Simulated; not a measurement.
# Timings for C2H8AlFN2: CAM-B3LYP and BHLYP

C2H8AlFN2 (SMILES C[NH][Al]([NH2])[CH2]F) has 14 atoms, and is taken here as neutral and with spin multiplicity 1. A geometry optimisation at the BHLYP-D4/6-31G level (74 basis functions) finished in 85 s, on 1 thread of an Arm Neoverse V1. Every run below took under five minutes.

Neighbour distances at the start include: Al–N 1.87 to 1.95 Å, Al–C 1.97 Å, C–F 1.41 Å, C–N 1.43 Å. Geometry optimisations, run with an electronic-structure code. Settings: 6-31G (74 functions). Each run used 1 thread of an Arm Neoverse V1.

| Method | Energy (hartree) | Dipole (D) | Wall time |
| --- | --- | --- | --- |
| BHLYP-D4 | −532.59906 | 2.77 | 85 s |
| CAM-B3LYP-D4 | −532.63500 | 2.70 | 98 s |

No ratio is drawn from the two times, since the runs differ in settings.

The BHLYP-D4 run was launched with `dft run input.yaml --threads 1 --pin off --max-ram 2048MiB --backend cpu --events-out ev --progress --plain --runs-dir out`.

Times are wall-clock times, each measured once on a shared host, where other jobs can slow it. The times of the program are those of a development build of December 2026. Unless noted, its times include a search for a lower state from other starts. Results belong to these settings; their convergence is not shown here.
